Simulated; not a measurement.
# C4H10S: results and run times by method

C4H10S (SMILES CC(C)(C)S) has 15 atoms, and is taken here as neutral and with spin multiplicity 3, which need not be its ground state. A run at the B3LYP-D4/def2-TZVP level (221 basis functions) took 7.4 s, on 4 threads of an Arm Neoverse V1. Every run below took under ten seconds.

Neighbour distances: C–S 1.86 Å, C–C 1.53 Å, S–H 1.34 Å, C–H 1.09 Å. Single point with forces, run with an electronic-structure code. Settings: def2-TZVP (221 functions); unrestricted. B3LYP-D4 took 7.4 s on 4 threads of an Arm Neoverse V1. Result: energy −556.57638 hartree, dipole 1.35 D.

Another geometry was used too. Neighbour distances: C–S 1.86 Å, C–C 1.52 Å, S–H 1.33 Å, C–H 1.09 Å. Single point, run with an electronic-structure code. Settings: def2-SVP (124 functions); unrestricted; no search from other starts. r²SCAN-D4 took 5.1 s on 2 threads of an Arm Neoverse V2. Result: energy −556.08476 hartree.

The B3LYP-D4/def2-TZVP run was launched with `dft run input.yaml --threads 4 --pin off --max-ram 11264MiB --backend cpu --events-out ev --progress --plain --runs-dir out`.

Each time is the wall time of a single run on a shared host, where other jobs can slow it. The times of the program are those of a development build of December 2026. Unless noted, its times include a search for a lower state from other starts. The results hold for the settings shown, and need not be converged.
